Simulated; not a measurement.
WCl at 11 levels of theory: results, times and hardware

WCl has 2 atoms, and is taken here as neutral and with spin multiplicity 8, which need not be its ground state. A run at the CCSD(T)/def2-QZVPP level (151 basis functions) finished in 13 s, on one NVIDIA H100 GPU and 2 threads of an AMD EPYC 7R13 (Zen 3).

Neighbour distances: W–Cl 2.27 Å. Single points, computed with an electronic-structure code. Settings: core potential.

Method    Basis                       Energy (hartree)  Correlation energy (hartree)  Wall time  Hardware                                            Notes
PBE       def2-SVP (50 functions)     −526.70611        –                             8.0 s      1 thread, Arm Neoverse V1                           unrestricted
r²SCAN    def2-SVP (50 functions)     −526.88154        –                             13 s       1 thread, Arm Neoverse V1                           unrestricted
HF        def2-SVP (50 functions)     −525.59335        –                             0.90 s     1 thread, Arm Neoverse V1                           unrestricted
B3LYP     def2-SVP (50 functions)     −526.88915        –                             2.6 s      1 thread, Arm Neoverse V1                           unrestricted
HSE06     def2-SVP (50 functions)     −526.70096        –                             3.4 s      1 thread, Arm Neoverse V1                           unrestricted
PBE0      def2-SVP (50 functions)     −526.70886        –                             2.6 s      1 thread, Arm Neoverse V1                           unrestricted
B2PLYP    def2-SVP (50 functions)     −526.50334        –                             4.6 s      1 thread, Arm Neoverse V1                           9 frozen orbitals; unrestricted
MP2       def2-mTZVP (58 functions)   −526.00305        −0.27293                      3.8 s      1 thread, Arm Neoverse V1                           5 frozen orbitals; restricted open-shell
RPA@PBE   def2-SVP (50 functions)     −525.91269        −0.33981                      12 s       1 thread, Arm Neoverse V1                           9 frozen orbitals; unrestricted
CCSD(T)   def2-SVP (50 functions)     −525.79638        −0.20303                      8.5 s      1 thread, Arm Neoverse V1                           9 frozen orbitals; unrestricted
CCSD(T)   def2-QZVPP (151 functions)  −526.09900        −0.31411                      13 s       1 × NVIDIA H100 + 2 threads, AMD EPYC 7R13 (Zen 3)  9 frozen orbitals; unrestricted
CCSDT(Q)  def2-SVP (50 functions)     −525.79705        −0.20369                      46 s       1 thread, Arm Neoverse V1                           9 frozen orbitals; unrestricted

No ratio to PBE/def2-SVP is drawn for the higher levels, because of different hardware or settings or searches for a lower state. CCSDT(Q)/def2-SVP lies 0.67 millihartree below CCSD(T)/def2-SVP.

The CCSD(T)/def2-QZVPP run was launched with:
    dft run in.yaml --threads 2 --pin off --events-out ev --progress --plain --max-ram 24576MiB --backend cuda --devices 0, --max-vram 18GiB

Times are wall-clock times, each measured once on a shared host, where other jobs can slow it. Other jobs may have used the GPU too. The program was a development build of December 2026, and later builds may differ in speed. Unless noted, its times include a search for a lower state from other starts. Results belong to these settings; their convergence is not shown here.
